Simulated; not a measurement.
# Timings for CLi: PBE, full CI and more

CLi has 2 atoms, and is taken here as neutral and with spin multiplicity 4, which need not be its ground state. A run at the full CI/6-31++G** level (38 basis functions) finished in 41 s, on 1 thread of an Arm Neoverse V2. Every run below took under five minutes.

Neighbour distances: Li–C 2.28 Å. Single points, computed with an electronic-structure code. Each one ran with 1 thread of an Arm Neoverse V1.

| Method | Basis | Energy (hartree) | Correlation energy (hartree) | Dipole (D) | Wall time | Notes |
| --- | --- | --- | --- | --- | --- | --- |
| PBE | aug-cc-pVTZ (92 functions) | −45.34685 | – | – | 3.4 s | unrestricted |
| revPBE | aug-cc-pVTZ (92 functions) | −45.41713 | – | – | 3.5 s | unrestricted |
| r²SCAN | aug-cc-pVTZ (92 functions) | −45.40360 | – | 7.49 | 3.1 s | unrestricted; also forces |
| HF | aug-cc-pVTZ (92 functions) | −45.18142 | – | – | 0.30 s | unrestricted |
| B3LYP | aug-cc-pVTZ (92 functions) | −45.43218 | – | – | 1.8 s | unrestricted |
| BHLYP | aug-cc-pVTZ (92 functions) | −45.40447 | – | – | 1.6 s | unrestricted |
| ωB97M-V | aug-cc-pVTZ (92 functions) | −45.40507 | – | 7.74 | 7.5 s | unrestricted; also forces |
| B2PLYP | aug-cc-pVTZ (92 functions) | −45.37629 | – | – | 3.4 s | 2 frozen orbitals; unrestricted |
| MP2 | def2-SVPD (32 functions) | −45.20671 | −0.07457 | – | 0.15 s | 2 frozen orbitals; unrestricted |
| RPA@PBE | aug-cc-pVTZ (92 functions) | −45.37644 | −0.20588 | – | 5.5 s | 2 frozen orbitals; unrestricted |
| SC-NEVPT2(5,4) | cc-pVDZ (28 functions) | −45.24228 | – | – | 0.18 s | frozen core; restricted open-shell |
| CCSD(T) | aug-cc-pVTZ (92 functions) | −45.29736 | −0.11594 | – | 17 s | 2 frozen orbitals; unrestricted; also forces |
| CCSDT | 6-31G (18 functions) | −45.21196 | −0.05133 | – | 3.7 s | no frozen orbitals; restricted open-shell; no search from other starts; also forces |
| CCSDT(Q) | aug-cc-pVTZ (92 functions) | −45.29831 | −0.11689 | – | 2.0 min | 2 frozen orbitals; unrestricted |

No ratio to PBE/aug-cc-pVTZ is drawn for the higher levels, because of different settings or searches for a lower state. CCSDT(Q)/aug-cc-pVTZ lies 0.95 millihartree below CCSD(T)/aug-cc-pVTZ.

Another geometry was used too. Neighbour distances: Li–C 2.01 Å. Single points, run with an electronic-structure code. Settings: 6-31++G** (38 functions). Hardware for each run: 1 thread of an Arm Neoverse V2.

| Method | Energy (hartree) | Wall time | Notes |
| --- | --- | --- | --- |
| PBE | −45.34576 | 0.78 s | unrestricted |
| full CI | −45.27263 | 41 s | 2 frozen orbitals; restricted open-shell |

No ratio is drawn from the two times, since the runs differ in settings.

The full CI/6-31++G** run was launched with `dft run in.yaml --threads 1 --pin off --events-out ev --progress --plain --max-ram 2393MiB`.

Times are wall-clock times, each measured once on a shared host, where other jobs can slow it. The times of the program are those of a development build of December 2026. Unless noted, its times include a search for a lower state from other starts. Results belong to these settings; their convergence is not shown here.
